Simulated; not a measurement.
# The cost of calculations on CdSiH3OCl

CdSiH3OCl (SMILES [SiH3][O][Cd][Cl]) has 7 atoms, and is taken here as neutral and with spin multiplicity 3, which need not be its ground state. A run at the PBE0/def2-TZVPD level (196 basis functions) needed 45 s, on 2 threads of an Arm Neoverse V2. Every run below took under a minute.

Neighbour distances: Cd–Cl 2.27 Å, Cd–O 1.96 Å, Si–O 1.65 Å, Si–H 1.49 to 1.50 Å. Single point, run with an electronic-structure code. Settings: def2-TZVPD (196 functions); unrestricted; core potential. PBE0 took 45 s on 2 threads of an Arm Neoverse V2. Result: energy −994.09743 hartree.

Another geometry was used too. Neighbour distances: Cd–Cl 2.24 Å, Cd–O 1.95 Å, Si–O 1.61 Å, Si–H 1.46 to 1.48 Å. Single point, run with an electronic-structure code. Settings: def2-SVP (96 functions); unrestricted; no search from other starts; core potential. r²SCAN-D4 took 6.0 s on 2 threads of an Arm Neoverse V2. Result: energy −994.05301 hartree.

The PBE0/def2-TZVPD run was launched with `dft run input.yaml --threads 2 --pin off --max-ram 5220MiB --events-out events.jsonl --progress --plain --runs-dir runs`.

Times are wall-clock times, each measured once on a shared host, where other jobs can slow it. The program was a development build of December 2026, and later builds may differ in speed. Unless noted, its times include a search for a lower state from other starts. Results belong to these settings; their convergence is not shown here.
